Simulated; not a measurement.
# What PBE and CCSDT(Q) cost for SiP2H

SiP2H has 4 atoms, and is taken here with a charge of +1 and with spin multiplicity 1. A run at the CCSDT(Q)/cc-pVDZ level (59 basis functions) took 19 s, on 1 thread of an Arm Neoverse V1. Every run below took under a minute.

Neighbour distances: P–P 1.92 Å, Si–P 2.17 Å, Si–H 1.53 Å. Single points, run with an electronic-structure code. Each run used 1 thread of an Arm Neoverse V1.

| Method | Basis | Energy (hartree) | Correlation energy (hartree) | Wall time | Notes |
| --- | --- | --- | --- | --- | --- |
| PBE | cc-pVDZ (59 functions) | −971.97663 | – | 4.8 s | unrestricted |
| revPBE | cc-pVDZ (59 functions) | −972.25453 | – | 4.7 s | unrestricted |
| r²SCAN | cc-pVDZ (59 functions) | −972.34712 | – | 15 s | unrestricted |
| HF | cc-pVDZ (59 functions) | −970.64750 | – | 4.7 s | unrestricted |
| B3LYP | cc-pVDZ (59 functions) | −972.48436 | – | 4.6 s | unrestricted |
| PBE0 | cc-pVDZ (59 functions) | −972.04660 | – | 5.5 s | unrestricted |
| ωB97M-V | cc-pVDZ (59 functions) | −972.37316 | – | 15 s | unrestricted |
| B2PLYP | cc-pVDZ (59 functions) | −972.05001 | – | 8.0 s | 15 frozen orbitals; unrestricted |
| MP2 | 6-31G* (59 functions) | −970.81980 | −0.22972 | 10 s | 15 frozen orbitals; unrestricted; also forces |
| RPA@PBE | cc-pVDZ (59 functions) | −971.13727 | −0.53665 | 8.5 s | 15 frozen orbitals; unrestricted |
| CCSD(T) | cc-pVDZ (59 functions) | −970.99583 | −0.36107 | 1.5 s | 15 frozen orbitals |
| CCSDT(Q) | cc-pVDZ (59 functions) | −970.99958 | −0.36481 | 19 s | 15 frozen orbitals |

At the same numerical settings on the same kind of machine, CCSDT(Q)/cc-pVDZ took about 12 times as long as CCSD(T)/cc-pVDZ. ⟨S²⟩ of the unrestricted determinant reaches 1.15, against 0.00 for a pure spin state. CCSDT(Q)/cc-pVDZ lies 3.75 millihartree below CCSD(T)/cc-pVDZ.

The CCSDT(Q)/cc-pVDZ run was launched with `dft run in.yaml --threads 1 --pin off --events-out ev --progress --plain --max-ram 2393MiB`.

Each time is the wall time of a single run on a shared host, where other jobs can slow it. The program was a development build of December 2026, and later builds may differ in speed. Unless noted, its times include a search for a lower state from other starts. The results hold for the settings shown, and need not be converged.
